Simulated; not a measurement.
# How long does HSE06 take for MgB32As32?

The system is a supercell of composition MgB32As32. A run at the HSE06 level (65 atoms, 1×1×1 shifted k mesh) took 32 s, on one NVIDIA GB200 GPU and 8 threads of an Arm Neoverse V2.

Cell: 65 atoms, edges of 9.536 Å, angles of 90°, 13.34 Å³ per atom. Single points with forces, populations and analysis of states, computed with an electronic-structure code. Settings: a 1×1×1 shifted k mesh; spin-polarised; symmetry off. Hardware for each run: one NVIDIA GB200 GPU and 8 threads of an Arm Neoverse V2.

| Method | Basis | Gap (eV) | Largest force (eV/Å) | Net moment (μB) | Wall time |
| --- | --- | --- | --- | --- | --- |
| r²SCAN | PAW, 500 eV | 0.16 | 0.147 | 2.00 | 4.8 s |
| HSE06 | PAW, 420 eV | – | 0.188 | – | 32 s |

No ratio is drawn from the two times, since the runs differ in settings. At one k point in this cell, the results of HSE06 may be off.

The HSE06 run was launched with `dft run in.yaml --threads 8 --pin off --max-ram 118750MiB --runs-dir r --events-out ev --progress --plain --backend cuda --devices 0, --max-vram 170GiB`.

Times are wall-clock times, each measured once on a host shared with other jobs, which makes it rough. Other jobs may have used the GPU too. The program was a development build of December 2026, and later builds may differ in speed. With spin, its times can include a search for a lower state. Gaps lie between the cell's highest filled and lowest empty level on the k mesh. The results hold for the settings shown, and need not be converged.
